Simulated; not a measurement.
The cost of calculations on C2H4OSi

C2H4OSi has 8 atoms, and is taken here as neutral and with spin multiplicity 1. A run at the CCSD(T)/def2-TZVPP level (191 basis functions) took 24 s, on 2 threads of an AMD EPYC 9B45 (Zen 5).

Neighbour distances include: Si–O 2.10 Å, Si–C 1.98 to 2.19 Å, C–C 1.25 Å, Si–H 1.54 Å. Single points, run with an electronic-structure code. Settings: def2-TZVPP (191 functions). Each one ran with 2 threads of an AMD EPYC 9B45 (Zen 5).

Method     Energy (hartree)  Correlation energy (hartree)  HOMO–LUMO gap (eV)  Wall time  Notes
PBE-D4     −442.94285        –                             –                   0.80 s
r²SCAN-D4  −443.15388        –                             –                   4.1 s
B3LYP-D4   −443.30001        –                             –                   3.2 s
PBE0-D4    −442.96853        –                             5.04                1.1 s
ωB97M-V    −443.19369        –                             –                   6.5 s
CCSD(T)    −442.52058        −0.73742                      –                   24 s       8 frozen orbitals

On like hardware and at like settings, CCSD(T) took about 22 times as long as PBE0-D4. A busy host probably lengthened the runs of r²SCAN-D4 and B3LYP-D4.

The CCSD(T) run was launched with:
    dft run in.yaml --threads 2 --pin off --events-out ev --progress --plain --max-ram 4352MiB

Each time is the wall time of a single run on a host shared with other jobs, which makes it rough. The times of the program are those of a development build of December 2026. Unless noted, its times include a search for a lower state from other starts. The results hold for the settings shown, and need not be converged.
